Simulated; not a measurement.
# Timings for Ti2Al: PBE and r²SCAN

The system is a crystal of composition Ti2Al. A run at the r²SCAN level (6 atoms, 12×12×6 k mesh) needed 19 s, on 1 thread of an Intel Xeon 6975P-C (Granite Rapids). Every run below took under five minutes.

Cell: 6 atoms, space group P6_3/mmc, edges of 4.561, 4.561 and 5.532 Å, angles of 90°, 90° and 120°, 16.61 Å³ per atom. Single points with forces and stress, computed with an electronic-structure code. Settings: a 12×12×6 k mesh; no spin polarisation. Each run used 1 thread of an Intel Xeon 6975P-C (Granite Rapids).
- PBE (plane waves to 420 eV with PAW; also bands on a path, DOS, Bader charges, populations and fields on a grid): 76 s; no gap, pressure 0.0 GPa
- r²SCAN (plane waves to 500 eV with PAW): 19 s; no gap, pressure −1.2 GPa

No ratio is drawn from the two times, since the runs differ in settings.

The r²SCAN run was launched with `dft run input.yaml --threads 1 --pin off --max-ram 2560MiB --backend cpu --events-out ev --progress --plain --runs-dir out`.

Times are wall-clock times, each measured once on a shared host, where other jobs can slow it. The times of the program are those of a development build of December 2026. Results belong to these settings; their convergence is not shown here.
